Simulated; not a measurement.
# SnC62 at 2 levels of theory: results, times and hardware

The system is a supercell of composition SnC62 with a charge of +1 per cell. A run at the HSE06 level (63 atoms, 1×1×1 shifted k mesh) needed 97 s, on one NVIDIA H100 GPU and 4 threads of an AMD EPYC 7R13 (Zen 3). Every run below took under five minutes.

Cell: 63 atoms, edges of 7.108 Å, angles of 90°, 5.70 Å³ per atom. Single point with forces, populations, fields on a grid and analysis of states, run with an electronic-structure code. Settings: plane waves to 420 eV with PAW; a 1×1×1 shifted k mesh; spin-polarised; symmetry off. HSE06 took 97 s on one NVIDIA H100 GPU and 4 threads of an AMD EPYC 7R13 (Zen 3). Result: largest force 0.355 eV/Å.

At one k point in this cell, the results of HSE06 may be off.

Starting cell: 63 atoms, edges of 7.108 Å, angles of 90°, 5.70 Å³ per atom. Its atoms' positions may differ from those above. Relaxation of the atoms, computed with an electronic-structure code. Further output: populations. Settings: plane waves to 420 eV with PAW; a 1×1×1 shifted k mesh; spin-polarised; symmetry off. PBEsol took 32 s on one NVIDIA H100 GPU and 4 threads of an AMD EPYC 7R13 (Zen 3). Result: no gap, net moment 1.00 μB.

The HSE06 run was launched with `dft run in.yaml --threads 4 --pin off --max-ram 61750MiB --runs-dir r --events-out ev --progress --plain --backend cuda --devices 0, --max-vram 37GiB`.

Each time is the wall time of a single run on a host shared with other jobs, which makes it rough. Other jobs may have used the GPU too. The program was a development build of December 2026, and later builds may differ in speed. With spin, its times can include a search for a lower state. The 1×1×1 mesh is coarse, and a denser one would cost more. Results belong to these settings; their convergence is not shown here.
